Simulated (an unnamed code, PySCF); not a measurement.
# How long does CCSD(T) take for CH5FSSi?

CH5FSSi (SMILES C[SiH](F)S) has 9 atoms, and is taken here as neutral and with spin multiplicity 1. A run at the CCSD(T)/def2-SVP level (89 basis functions) needed 1.8 s in the unnamed code, on 2 threads of an Intel Xeon 6975P-C (Granite Rapids).

Neighbour distances include: Si–S 2.15 Å, Si–F 1.63 Å, Si–C 1.86 Å, S–H 1.35 Å. Single points, computed with the unnamed code. Hardware for each run: 2 threads of an Intel Xeon 6975P-C (Granite Rapids).

| Method | Basis | Energy (hartree) | Correlation energy (hartree) | HOMO–LUMO gap (eV) | Dipole (D) | Wall time | Notes |
| --- | --- | --- | --- | --- | --- | --- | --- |
| PBE0 | def2-TZVPD (211 functions) | −828.42902 | – | 7.65 | 1.48 | 3.6 s | also forces |
| MP2 | def2-TZVPP (216 functions) | −827.60979 | −0.72906 | – | – | 2.2 s | 12 frozen orbitals |
| CCSD(T) | def2-SVP (89 functions) | −827.07847 | −0.61905 | – | – | 1.8 s | 12 frozen orbitals |

No ratio to PBE0/def2-TZVPD is drawn for MP2/def2-TZVPP or CCSD(T)/def2-SVP, since the runs differ in settings.

Another geometry was used too. Neighbour distances include: Si–S 2.12 Å, Si–F 1.60 Å, Si–C 1.85 Å, S–H 1.34 Å. Single points with forces, run with PySCF 2.14.0. Each one ran with 1 thread of an Intel Xeon at 2.7 GHz.

| Method | Basis | Energy (hartree) | HOMO–LUMO gap (eV) | Dipole (D) |
| --- | --- | --- | --- | --- |
| SVWN5 | def2-SVPD (134 functions) | −824.88279 | 5.86 | 2.12 |
| TPSS | cc-pVDZ (89 functions) | −828.79820 | 6.48 | 2.08 |
| HF | def2-SVP (89 functions) | −826.45921 | 14.77 | 2.27 |
| PBE0 | def2-SVP (89 functions) | −828.00985 | 8.48 | 2.18 |

The CCSD(T)/def2-SVP run was launched with `dft run input.yaml --threads 2 --pin off --max-ram 4350MiB --events-out events.jsonl --progress --plain --runs-dir runs`.

Each time is the wall time of a single run on a host shared with other jobs, which makes it rough. The unnamed code was a development build of December 2026, and later builds may differ in speed. Unless noted, its times include a search for a lower state from other starts. Results belong to these settings; their convergence is not shown here.
